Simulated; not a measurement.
CH3Si2 at 2 levels of theory: results, times and hardware

CH3Si2 (SMILES [Si]=C[SiH2-]) has 6 atoms, and is taken here with a charge of −1 and with spin multiplicity 1. A run at the r²SCAN-D4/def2-SVPD level (92 basis functions) took 1.0 s, on 1 thread of an Intel Xeon 6975P-C (Granite Rapids). Every run below took under ten seconds.

Neighbour distances: Si–C 1.74 to 1.89 Å, Si–H 1.54 Å, C–H 1.09 Å. Single points, computed with an electronic-structure code. Each run used 1 thread of an Intel Xeon 6975P-C (Granite Rapids).

Method     Basis                     Energy (hartree)  HOMO–LUMO gap (eV)  Wall time  Notes
r²SCAN-D4  def2-SVPD (92 functions)  −618.55083        2.32                1.0 s      no search from other starts
HF         STO-3G (26 functions)     −610.00486        –                   0.10 s

No ratio is drawn from the two times, since the runs differ in settings. The highest filled level lies above zero in at least one run, where the extra charge is then held only by the finite basis.

The r²SCAN-D4/def2-SVPD run was launched with:
    dft run input.yaml --threads 1 --pin off --max-ram 2610MiB --events-out events.jsonl --progress --plain --runs-dir runs

Times are wall-clock times, each measured once on a host shared with other jobs, which makes it rough. The times of the program are those of a development build of December 2026. Unless noted, its times include a search for a lower state from other starts. Results belong to these settings; their convergence is not shown here.
